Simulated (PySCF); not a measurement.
# In2F6 at 9 levels of theory: results, times and hardware

In2F6 has 8 atoms, and is taken here as neutral and with spin multiplicity 1. A run at the CCSD(T)/def2-SVP level (136 basis functions) finished in 19 min in PySCF, on 2 threads of an AMD EPYC 7571.

Neighbour distances: In–In 3.31 Å, In–F 1.91 to 2.10 Å. Single points, computed with PySCF 2.14.0. Settings: density fitting; core potential. Each one ran with 2 threads of an AMD EPYC 7571.

| Method | Basis | Energy (hartree) | Correlation energy (hartree) | HOMO–LUMO gap (eV) | Dipole (D) | Wall time | Notes |
| --- | --- | --- | --- | --- | --- | --- | --- |
| PBE-D4 | def2-TZVPP (286 functions) | −979.27711 | – | 4.77 | 0.02 | 67 s |  |
| SVWN5 | def2-TZVPP (286 functions) | −975.43626 | – | 4.63 | 0.02 | 51 s |  |
| r²SCAN-D4 | def2-TZVPP (286 functions) | −979.73941 | – | 5.46 | 0.03 | 1.7 min |  |
| B3LYP-D4 | def2-TZVPP (286 functions) | −979.96611 | – | 7.06 | 0.03 | 51 s |  |
| PBE0-D4 | def2-TZVPP (286 functions) | −979.25882 | – | 7.73 | 0.03 | 57 s |  |
| ωB97M-V | def2-TZVPP (286 functions) | −979.59699 | – | 12.29 | 0.03 | 3.6 min |  |
| B2PLYP | def2-TZVPP (286 functions) | −979.10027 | – | – | – | 54 s | 14 frozen orbitals |
| MP2 | def2-TZVPP (286 functions) | −977.61538 | −2.05940 | – | – | 23 s | 14 frozen orbitals |
| CCSD(T) | def2-SVP (136 functions) | −976.09930 | −1.32676 | – | – | 19 min | 14 frozen orbitals |

With matching settings and hardware, ωB97M-V/def2-TZVPP took about 3.2 times as long as PBE-D4/def2-TZVPP, B2PLYP/def2-TZVPP about 0.80 times and MP2/def2-TZVPP about 0.34 times. A ratio under one can come from fewer iterations or a quieter host. No ratio to PBE-D4/def2-TZVPP is drawn for CCSD(T)/def2-SVP, since the runs differ in settings.

The CCSD(T)/def2-SVP run was launched with `python input.py`.

Times are wall-clock times, each measured once on a shared host, where other jobs can slow it. Results belong to these settings; their convergence is not shown here.
